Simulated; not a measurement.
# Timings for BaI2: PBEsol and r²SCAN

The system is a crystal of composition BaI2. A relaxation of cell and atoms at the r²SCAN+rVV10 level (9 atoms, 6×6×4 k mesh) needed 3.0 min, on 2 threads of an AMD EPYC 7R13 (Zen 3). Every run below took under five minutes.

Starting cell: 9 atoms, space group P-62m, edges of 9.024, 9.024 and 5.101 Å, angles of 90°, 90° and 120°, 39.97 Å³ per atom. Relaxation of cell and atoms, computed with an electronic-structure code. Further output: fields on a grid. Settings: plane waves to 500 eV with PAW; a 6×6×4 k mesh; no spin polarisation. r²SCAN+rVV10 took 3.0 min on 2 threads of an AMD EPYC 7R13 (Zen 3). Result: relaxed volume 41.43 Å³/atom, gap 3.35 eV.

Starting cell: 9 atoms, space group P-62m, edges of 9.248, 9.248 and 5.244 Å, angles of 90°, 90° and 120°, 43.16 Å³ per atom. Relaxation of cell and atoms, run with an electronic-structure code. Settings: plane waves to 420 eV with PAW; a 6×6×4 k mesh; no spin polarisation. PBEsol took 83 s on 2 threads of an AMD EPYC 7R13 (Zen 3). Result: relaxed volume 39.97 Å³/atom, gap 2.83 eV.

The r²SCAN+rVV10 run was launched with `dft run input.yaml --threads 2 --pin off --max-ram 29491MiB --backend cpu --events-out ev --progress --plain --runs-dir out`.

Times are wall-clock times, each measured once on a shared host, where other jobs can slow it. The program was a development build of December 2026, and later builds may differ in speed. Gaps are read on the k mesh, which can miss the band edges. Results belong to these settings; their convergence is not shown here.
